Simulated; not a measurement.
How long does HSE06 take for Ge26Te27?

The system is a supercell of composition Ge26Te27 with a charge of −1 per cell. A run at the HSE06 level (53 atoms, 1×1×1 shifted k mesh) took 64 s, on one NVIDIA H100 GPU and 4 threads of an AMD EPYC 7R13 (Zen 3). Every run below took under five minutes.

Cell: 53 atoms, edges of 13.165 Å, angles of 57.6°, 28.75 Å³ per atom. Single points with forces, computed with an electronic-structure code. Settings: spin-polarised; total moment held. Each run used one NVIDIA H100 GPU and 4 threads of an AMD EPYC 7R13 (Zen 3).

Method  Basis                         k mesh         Gap (eV)  Largest force (eV/Å)  Net moment (μB)  Wall time
PBE     PAW (an earlier set), 420 eV  2×2×2 shifted  none      0.486                 1.00             5.7 s
r²SCAN  PAW (an earlier set), 500 eV  1×1×1 shifted  0.12      0.191                 1.00             4.3 s
HSE06   PAW (an earlier set), 420 eV  1×1×1 shifted  –         0.187                 –                64 s

No ratio to PBE is drawn for r²SCAN or HSE06, since the runs differ in settings. At one k point in this cell, the results of HSE06 may be off.

Times are wall-clock times, each measured once on a shared host, where other jobs can slow it. Other jobs may have used the GPU too. The program was a development build of December 2026, and later builds may differ in speed. With spin, its times can include a search for a lower state. Gaps lie between the cell's highest filled and lowest empty level on the k mesh. Results belong to these settings; their convergence is not shown here.
